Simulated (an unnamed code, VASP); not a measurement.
The cost of calculations on NbHg2Sb3

The system is a crystal of composition NbHg2Sb3. A relaxation of cell and atoms at the r²SCAN+rVV10 level (6 atoms, 8×8×8 k mesh) finished in 3.6 min in the unnamed code, on 2 threads of an AMD EPYC 7R13 (Zen 3).

Starting cell: 6 atoms, space group Immm, edges of 9.365 Å, angles of 161.5°, 145.2° and 39.8°, 24.84 Å³ per atom. Relaxation of cell and atoms, computed with the unnamed code. Further output: fields on a grid. Settings: plane waves to 500 eV with PAW; an 8×8×8 k mesh; no spin polarisation. r²SCAN+rVV10 took 3.6 min on 2 threads of an AMD EPYC 7R13 (Zen 3). Result: relaxed volume 25.51 Å³/atom, no gap.

The cell is the same as at the start above. Single point with forces and stress, run with VASP 6.6.1. Settings: plane waves to 500 eV with PAW (Hg, Nb_sv, Sb); a 6×6×6 k mesh; no spin polarisation; PBEsol with 1 MPI rank on an AMD EPYC (Zen 5). Result: no gap, pressure 0.1 GPa, largest force 0.012 eV/Å.

The r²SCAN+rVV10 run was launched with:
    dft run input.yaml --threads 2 --pin off --max-ram 20275MiB --backend cpu --events-out ev --progress --plain --runs-dir out

Times are wall-clock times, each measured once on a shared host, where other jobs can slow it. The unnamed code was a development build of December 2026, and later builds may differ in speed. The results hold for the settings shown, and need not be converged.
